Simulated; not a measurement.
# ScSiH4O2Cl at 8 levels of theory: results, times and hardware

ScSiH4O2Cl has 9 atoms, and is taken here with a charge of +1 and with spin multiplicity 2. A run at the CCSD(T)/def2-TZVPP level (266 basis functions) needed 3.8 min, on one NVIDIA H100 GPU and 1 thread of an AMD EPYC 7R13 (Zen 3).

Neighbour distances include: Sc–Cl 2.31 Å, Sc–O 1.83 to 1.87 Å, Si–O 1.66 Å, Si–H 1.49 to 1.50 Å. The geometry need not be a minimum. Single points, computed with an electronic-structure code. Settings: unrestricted. Each one ran with one NVIDIA H100 GPU and 1 thread of an AMD EPYC 7R13 (Zen 3).

| Method | Basis | Energy (hartree) | Correlation energy (hartree) | Wall time | Notes |
| --- | --- | --- | --- | --- | --- |
| PBE | def2-TZVP (205 functions) | −1662.52347 | – | 15 s |  |
| r²SCAN | def2-TZVP (205 functions) | −1663.07755 | – | 23 s |  |
| B3LYP | def2-TZVP (205 functions) | −1663.28739 | – | 19 s |  |
| PBE0 | def2-TZVP (205 functions) | −1662.59407 | – | 22 s |  |
| ωB97M-V | def2-TZVP (205 functions) | −1663.06434 | – | 24 s |  |
| B2PLYP | def2-TZVP (205 functions) | −1662.63717 | – | 32 s | 21 frozen orbitals |
| MP2 | def2-QZVPP (467 functions) | −1661.18220 | −0.87713 | 33 s | 21 frozen orbitals |
| CCSD(T) | def2-TZVPP (266 functions) | −1661.16734 | −0.91154 | 3.8 min | 21 frozen orbitals |

No ratio to PBE/def2-TZVP is drawn for the higher levels, because of different settings or searches for a lower state.

The CCSD(T)/def2-TZVPP run was launched with `dft run in.yaml --threads 1 --pin off --events-out ev --progress --plain --max-ram 15360MiB --backend cuda --devices 0, --max-vram 18GiB`.

Times are wall-clock times, each measured once on a shared host, where other jobs can slow it. Other jobs may have used the GPU too. The times of the program are those of a development build of December 2026. Unless noted, its times include a search for a lower state from other starts. The results hold for the settings shown, and need not be converged.
